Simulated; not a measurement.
# PtN at 11 levels of theory: results, times and hardware

PtN has 2 atoms, and is taken here with a charge of +1 and with spin multiplicity 3, which need not be its ground state. A run at the CCSDT(Q)/def2-TZVPP level (87 basis functions) took 50 s, on one NVIDIA H100 GPU and 2 threads of an AMD EPYC 7R13 (Zen 3).

Neighbour distances: Pt–N 1.76 Å. Single points, computed with an electronic-structure code. Settings: def2-TZVPP (87 functions); core potential.

| Method | Energy (hartree) | Correlation energy (hartree) | Wall time | Hardware | Notes |
| --- | --- | --- | --- | --- | --- |
| PBE | −173.64330 | – | 11 s | 1 thread, AMD EPYC 7R13 (Zen 3) | unrestricted |
| revPBE | −173.73998 | – | 11 s | 1 thread, AMD EPYC 7R13 (Zen 3) | unrestricted |
| r²SCAN | −173.67224 | – | 29 s | 1 thread, AMD EPYC 7R13 (Zen 3) | unrestricted |
| HF | −172.50399 | – | 7.0 s | 1 thread, AMD EPYC 7R13 (Zen 3) | unrestricted |
| B3LYP | −173.68632 | – | 8.5 s | 1 thread, AMD EPYC 7R13 (Zen 3) | unrestricted |
| PBE0 | −173.57073 | – | 3.5 s | 1 thread, AMD EPYC 7R13 (Zen 3) | unrestricted |
| ωB97M-V | −173.53154 | – | 19 s | 1 thread, AMD EPYC 7R13 (Zen 3) | unrestricted |
| B2PLYP | −173.39353 | – | 11 s | 1 thread, AMD EPYC 7R13 (Zen 3) | 5 frozen orbitals; unrestricted |
| RPA@PBE | −173.17260 | −0.76822 | 14 s | 1 thread, AMD EPYC 7R13 (Zen 3) | 5 frozen orbitals; unrestricted |
| CCSD(T) | −172.98710 | −0.53352 | 9.0 s | 1 × NVIDIA H100 + 2 threads, AMD EPYC 7R13 (Zen 3) | 5 frozen orbitals; restricted open-shell |
| CCSDT(Q) | −172.99020 | −0.53662 | 50 s | 1 × NVIDIA H100 + 2 threads, AMD EPYC 7R13 (Zen 3) | 5 frozen orbitals; restricted open-shell |

No ratio to PBE is drawn for the higher levels, because of different hardware or settings or searches for a lower state. ⟨S²⟩ of the unrestricted determinant reaches 2.66, against 2.00 for a pure spin state. CCSDT(Q) lies 3.10 millihartree below CCSD(T). The T1 diagnostic reaches 0.086, so coupled cluster is less dependable here than usual.

The CCSDT(Q) run was launched with `dft run in.yaml --threads 2 --pin off --events-out ev --progress --plain --max-ram 16896MiB --backend cuda --devices 0, --max-vram 18GiB`.

Each time is the wall time of a single run on a shared host, where other jobs can slow it. Other jobs may have used the GPU too. The times of the program are those of a development build of December 2026. Unless noted, its times include a search for a lower state from other starts. Results belong to these settings; their convergence is not shown here.
